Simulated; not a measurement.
# The cost of calculations on ZnBr2

ZnBr2 has 3 atoms, and is taken here with a charge of −1 and with spin multiplicity 2. A run at the CCSD(T)/def2-SVPD level (116 basis functions) needed 14 s, on 4 threads of an AMD EPYC 7B13 (Zen 3), building on an earlier run. Every run below took under a minute.

Neighbour distances: Br–Br 2.91 Å. No bond of normal length joins Zn and Br2, which come within 3.21 Å. Single points, computed with an electronic-structure code. Settings: unrestricted; no search from other starts; started from an earlier run. Each run used 4 threads of an AMD EPYC 7B13 (Zen 3).

| Method | Basis | Energy (hartree) | Correlation energy (hartree) | Wall time | Notes |
| --- | --- | --- | --- | --- | --- |
| PBE-D4 | def2-TZVPD (165 functions) | −6926.77690 | – | 2.7 s | also forces |
| revPBE-D4 | def2-TZVPD (165 functions) | −6927.25968 | – | 2.7 s |  |
| r²SCAN-D4 | def2-TZVPD (165 functions) | −6927.76098 | – | 6.0 s |  |
| HF | def2-TZVPD (165 functions) | −6922.71710 | – | 3.7 s |  |
| PBE0-D4 | def2-TZVPD (165 functions) | −6926.96416 | – | 4.5 s |  |
| CCSD(T) | def2-SVPD (116 functions) | −6922.64155 | −0.78816 | 14 s | 27 frozen orbitals |

No ratio to PBE-D4/def2-TZVPD is drawn for r²SCAN-D4/def2-TZVPD, PBE0-D4/def2-TZVPD or CCSD(T)/def2-SVPD, since the runs differ in settings.

The CCSD(T)/def2-SVPD run was launched with `dft run in.yaml --threads 4 --pin off --events-out ev --progress --plain --max-ram 3916MiB`.

Times are wall-clock times, each measured once on a host shared with other jobs, which makes it rough. The program was a development build of December 2026, and later builds may differ in speed. The results hold for the settings shown, and need not be converged.
